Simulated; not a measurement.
# The cost of calculations on Si4S4

Si4S4 has 8 atoms, and is taken here with a charge of −1 and with spin multiplicity 2. A run at the B2PLYP/def2-SVP level (144 basis functions) finished in 25 s, on 4 threads of an Intel Xeon 6975P-C (Granite Rapids), building on an earlier run.

Neighbour distances: Si–S 2.37 Å. Single points, computed with an electronic-structure code. Settings: def2-SVP (144 functions); unrestricted; no search from other starts. Hardware for each run: 4 threads of an Intel Xeon 6975P-C (Granite Rapids).

| Method | Energy (hartree) | Wall time | Notes |
| --- | --- | --- | --- |
| PBE-D4 | −2748.86759 | 12 s | started from an earlier run |
| PBE0-D4 | −2749.07790 | 13 s |  |
| B2PLYP | −2748.98370 | 25 s | 40 frozen orbitals; started from an earlier run |

No ratio to PBE-D4 is drawn for PBE0-D4 or B2PLYP, because of different settings or a start from an earlier run. The highest filled level lies above zero in at least one run, where the extra charge is then held only by the finite basis.

The B2PLYP run was launched with `dft run in.yaml --threads 4 --pin off --events-out ev --progress --plain --max-ram 4787MiB`.

Each time is the wall time of a single run on a shared host, where other jobs can slow it. The program was a development build of December 2026, and later builds may differ in speed. Results belong to these settings; their convergence is not shown here.
